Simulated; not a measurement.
Timings for Sn2Te4: PBE, PBE0 and more

Sn2Te4 has 6 atoms, and is taken here as neutral and with spin multiplicity 3, which need not be its ground state. A run at the PBE0-D4/def2-SVP level (156 basis functions) took 13 s, on 4 threads of an Arm Neoverse V2. Every run below took under a minute.

Neighbour distances: Te–Te 2.78 to 2.79 Å, Sn–Te 2.88 to 3.02 Å. Single points, run with an electronic-structure code. Settings: def2-SVP (156 functions); unrestricted; no search from other starts; core potential. Each run used 4 threads of an Arm Neoverse V2.

Method     Energy (hartree)  Wall time  Notes
PBE-D4     −1500.86939       6.5 s      started from an earlier run
r²SCAN-D4  −1501.44545       34 s       started from an earlier run
PBE0-D4    −1500.93282       13 s

No ratio to PBE-D4 is drawn for r²SCAN-D4 or PBE0-D4, because of different settings or a start from an earlier run.

The PBE0-D4 run was launched with:
    dft run in.yaml --threads 4 --pin off --events-out ev --progress --plain --max-ram 4787MiB

Times are wall-clock times, each measured once on a shared host, where other jobs can slow it. The times of the program are those of a development build of December 2026. Results belong to these settings; their convergence is not shown here.
